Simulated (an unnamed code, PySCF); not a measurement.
# C3H13B2NO: results and run times by method

C3H13B2NO (SMILES CCBCO[BH2-][NH3+]) has 20 atoms, and is taken here as neutral and with spin multiplicity 1. An NMR calculation at the PBE0/pcSseg-1 level (184 basis functions) finished in PySCF.

Neighbour distances include: C–O 1.42 Å, B–O 1.40 Å, C–C 1.53 Å, B–N 1.80 Å. Single points, run with the unnamed code. Hardware for each run: 2 threads of an Intel Xeon Platinum 8488C (Sapphire Rapids).

| Method | Basis | Energy (hartree) | Wall time | Notes |
| --- | --- | --- | --- | --- |
| r²SCAN-D4 | def2-SVP (163 functions) | −301.42838 | 2.3 s | no search from other starts |
| HF | STO-3G (48 functions) | −296.15611 | 0.34 s |  |

No ratio is drawn from the two times, since the runs differ in settings.

Another geometry was used too. Neighbour distances include: C–O 1.42 Å, B–O 1.40 Å, C–C 1.53 Å, B–N 1.82 Å. NMR calculation with field gradients, run with PySCF 2.14.0 (with in-house routines). Settings: pcSseg-1 (184 functions); density fitting; PBE0. Result: mean C shielding 147.7 ppm, mean H shielding 28.89 ppm, HOMO–LUMO gap 6.31 eV.

The r²SCAN-D4/def2-SVP run was launched with `dft run input.yaml --threads 2 --pin off --max-ram 5220MiB --events-out events.jsonl --progress --plain --runs-dir runs`.

Each time is the wall time of a single run on a shared host, where other jobs can slow it. The unnamed code was a development build of December 2026, and later builds may differ in speed. Unless noted, its times include a search for a lower state from other starts. The results hold for the settings shown, and need not be converged.
